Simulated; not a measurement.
# Timings for CH7N2: PBE, CCSD(T) and more

CH7N2 has 10 atoms, and is taken here as neutral and with spin multiplicity 2. A run at the CCSD(T)/def2-TZVPP level (191 basis functions) took 81 s, on 4 threads of a virtual AMD Turin. Every run below took under five minutes.

Neighbour distances: C–N 1.45 Å, N–H 1.01 to 1.03 Å, C–H 1.09 to 1.10 Å. No bond of normal length joins CH5N and NH2, which come within 2.27 Å. Single points, computed with an electronic-structure code. Settings: unrestricted. Hardware for each run: 4 threads of a virtual AMD Turin.

| Method | Basis | Energy (hartree) | Correlation energy (hartree) | Wall time | Notes |
| --- | --- | --- | --- | --- | --- |
| BLYP-D4 | def2-TZVPP (191 functions) | −151.74597 | – | 2.5 s |  |
| PBE-D4 | def2-TZVPP (191 functions) | −151.60555 | – | 2.5 s |  |
| B97M-V | def2-TZVPP (191 functions) | −151.77889 | – | 4.5 s |  |
| r²SCAN-D4 | def2-TZVPP (191 functions) | −151.71099 | – | 2.9 s |  |
| HF | STO-3G (22 functions) | −148.86791 | – | 0.25 s |  |
| B3LYP-D4 | def2-TZVPP (191 functions) | −151.81688 | – | 2.2 s |  |
| PBE0-D4 | def2-TZVPP (191 functions) | −151.62061 | – | 3.3 s |  |
| ωB97M-V | def2-TZVPP (191 functions) | −151.71594 | – | 4.8 s |  |
| PBE-QIDH | def2-TZVPP (191 functions) | −151.59592 | – | 4.7 s | 3 frozen orbitals |
| MP2 | def2-QZVPP (381 functions) | −151.48322 | −0.63188 | 17 s | 3 frozen orbitals |
| RPA@PBE | def2-TZVPP (191 functions) | −151.81502 | −1.01745 | 7.0 s | 3 frozen orbitals |
| CCSD(T) | def2-TZVPP (191 functions) | −151.49641 | −0.65304 | 81 s | 3 frozen orbitals |

No ratio to PBE-D4/def2-TZVPP is drawn for the higher levels, because of different settings or searches for a lower state.

The CCSD(T)/def2-TZVPP run was launched with `dft run in.yaml --threads 4 --pin off --events-out ev --progress --plain --max-ram 9574MiB`.

Times are wall-clock times, each measured once on a shared host, where other jobs can slow it. The program was a development build of December 2026, and later builds may differ in speed. Unless noted, its times include a search for a lower state from other starts. The results hold for the settings shown, and need not be converged.
